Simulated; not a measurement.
# C6H7Cl at 2 levels of theory: results, times and hardware

C6H7Cl (SMILES C=CC(=C)C(=C)Cl) has 14 atoms, and is taken here as neutral and with spin multiplicity 1. A run at the r²SCAN-D4/def2-SVP level (137 basis functions) took 5.7 s, on 2 threads of an Intel Xeon at 2.5 GHz (Skylake/Cascade Lake). Every run below took under ten seconds.

Neighbour distances: C–Cl 1.74 Å, C–C 1.32 to 1.47 Å, C–H 1.08 Å. Single points, run with an electronic-structure code. Each one ran with 2 threads of an Intel Xeon at 2.5 GHz (Skylake/Cascade Lake).
- r²SCAN-D4 (def2-SVP, 137 functions; no search from other starts): 5.7 s; energy −692.49408 hartree, HOMO–LUMO gap 3.92 eV
- HF (STO-3G, 46 functions): 0.92 s; energy −682.95681 hartree

No cost ratio is given, since the runs differ in settings.

The r²SCAN-D4/def2-SVP run was launched with `dft run input.yaml --threads 2 --pin off --max-ram 5220MiB --events-out events.jsonl --progress --plain --runs-dir runs`.

Times are wall-clock times, each measured once on a shared host, where other jobs can slow it. The program was a development build of December 2026, and later builds may differ in speed. Unless noted, its times include a search for a lower state from other starts. The results hold for the settings shown, and need not be converged.
